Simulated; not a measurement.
# Timings for C3HF: PBE, CCSD(T) and more

C3HF has 5 atoms, and is taken here as neutral and with spin multiplicity 1. A run at the CCSD(T)/def2-TZVPP level (138 basis functions) took 5.0 s, on 2 threads of an Intel Xeon 6975P-C (Granite Rapids).

Neighbour distances: C–F 1.29 Å, C–C 1.31 to 1.43 Å, C–H 1.08 Å. Single points, computed with an electronic-structure code. Settings: def2-TZVPP (138 functions). Each one ran with 2 threads of an Intel Xeon 6975P-C (Granite Rapids).

| Method | Energy (hartree) | Correlation energy (hartree) | HOMO–LUMO gap (eV) | Wall time | Notes |
| --- | --- | --- | --- | --- | --- |
| PBE-D4 | −214.44046 | – | – | 0.50 s |  |
| r²SCAN-D4 | −214.56680 | – | – | 0.95 s |  |
| B3LYP-D4 | −214.68224 | – | – | 0.70 s |  |
| PBE0-D4 | −214.44467 | – | 6.06 | 0.75 s |  |
| ωB97M-V | −214.61921 | – | – | 1.8 s |  |
| CCSD(T) | −214.27028 | −0.71446 | – | 5.0 s | 4 frozen orbitals |

With matching settings and hardware, CCSD(T) took about 2.8 times as long as ωB97M-V.

The CCSD(T) run was launched with `dft run in.yaml --threads 2 --pin off --events-out ev --progress --plain --max-ram 4352MiB`.

Times are wall-clock times, each measured once on a shared host, where other jobs can slow it. The times of the program are those of a development build of December 2026. Unless noted, its times include a search for a lower state from other starts. Results belong to these settings; their convergence is not shown here.
